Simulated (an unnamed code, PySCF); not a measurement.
# The cost of calculations on MoHOF5

MoHOF5 (SMILES [OH][Mo]([F])([F])([F])([F])[F]) has 8 atoms, and is taken here as neutral and with spin multiplicity 1. A run at the CCSD(T)/def2-TZVPP level (256 basis functions) took 16 min in the unnamed code, on 4 threads of an Intel Xeon at 2.5 GHz.

Neighbour distances: Mo–F 1.82 to 1.84 Å, Mo–O 1.82 Å, O–H 0.96 Å. Single points, run with the unnamed code. Settings: core potential. Each run used 4 threads of an Intel Xeon at 2.5 GHz.

| Method | Basis | Energy (hartree) | Correlation energy (hartree) | HOMO–LUMO gap (eV) | Dipole (D) | Wall time | Notes |
| --- | --- | --- | --- | --- | --- | --- | --- |
| BLYP-D4 | def2-TZVPP (256 functions) | −643.72673 | – | 4.08 | – | 4.8 s |  |
| revPBE-D4 | def2-TZVPP (256 functions) | −643.64158 | – | 4.10 | – | 5.5 s |  |
| B97M-V | def2-TZVPP (256 functions) | −643.55736 | – | 4.55 | – | 18 s |  |
| r²SCAN-D4 | def2-TZVPP (256 functions) | −643.57207 | – | 4.44 | 3.15 | 11 s | also forces |
| HSE06-D4 | def2-TZVPP (256 functions) | −643.14074 | – | 5.72 | – | 9.6 s |  |
| PBE0-D4 | def2-TZVPP (256 functions) | −643.16450 | – | 6.51 | – | 8.5 s |  |
| ωB97X-V | def2-TZVPP (256 functions) | −643.48192 | – | 11.19 | – | 18 s |  |
| PBE-QIDH | def2-TZVPP (256 functions) | −643.01503 | – | – | – | 17 s | 6 frozen orbitals |
| MP2 | def2-QZVPP (453 functions) | −642.86236 | −2.29485 | – | – | 55 s | 6 frozen orbitals |
| RPA@PBE | def2-TZVPP (256 functions) | −643.44520 | −3.06516 | – | – | 16 s | 6 frozen orbitals |
| CCSD(T) | def2-TZVPP (256 functions) | −642.67310 | −2.13875 | – | – | 16 min | 6 frozen orbitals |

With matching settings and hardware, PBE-QIDH/def2-TZVPP took about 3.6 times as long as BLYP-D4/def2-TZVPP, RPA@PBE/def2-TZVPP about 3.4 times and CCSD(T)/def2-TZVPP about 200 times. No ratio to BLYP-D4/def2-TZVPP is drawn for r²SCAN-D4/def2-TZVPP or MP2/def2-QZVPP, since the runs differ in settings.

Neighbour distances: Mo–F 1.82 to 1.84 Å, Mo–O 1.82 Å, O–H 0.96 Å. Single points, run with PySCF 2.14.0. Settings: density fitting; core potential. Each run used 2 threads of an Intel Xeon Platinum 8488C (Sapphire Rapids).

| Method | Basis | Energy (hartree) | Correlation energy (hartree) | HOMO–LUMO gap (eV) | Dipole (D) | Notes |
| --- | --- | --- | --- | --- | --- | --- |
| PBE-D4 | def2-TZVPP (256 functions) | −643.26429 | – | 4.10 | 3.04 |  |
| r²SCAN-D4 | def2-TZVPP (256 functions) | −643.57218 | – | 4.44 | 3.13 |  |
| B3LYP-D4 | def2-TZVPP (256 functions) | −643.76754 | – | 5.99 | 3.20 |  |
| PBE-QIDH | def2-TZVPP (256 functions) | −643.01497 | – | – | – | 6 frozen orbitals |
| MP2 | def2-TZVPP (256 functions) | −642.64179 | −2.10756 | – | – | 6 frozen orbitals |
| CCSD(T) | def2-SVP (120 functions) | −641.34019 | −1.59015 | – | – | 6 frozen orbitals |

The CCSD(T)/def2-TZVPP run was launched with `dft run in.yaml --threads 4 --pin off --events-out ev --progress --plain --max-ram 11315MiB`.

Each time is the wall time of a single run on a shared host, where other jobs can slow it. The unnamed code was a development build of December 2026, and later builds may differ in speed. Unless noted, its times include a search for a lower state from other starts. The results hold for the settings shown, and need not be converged.
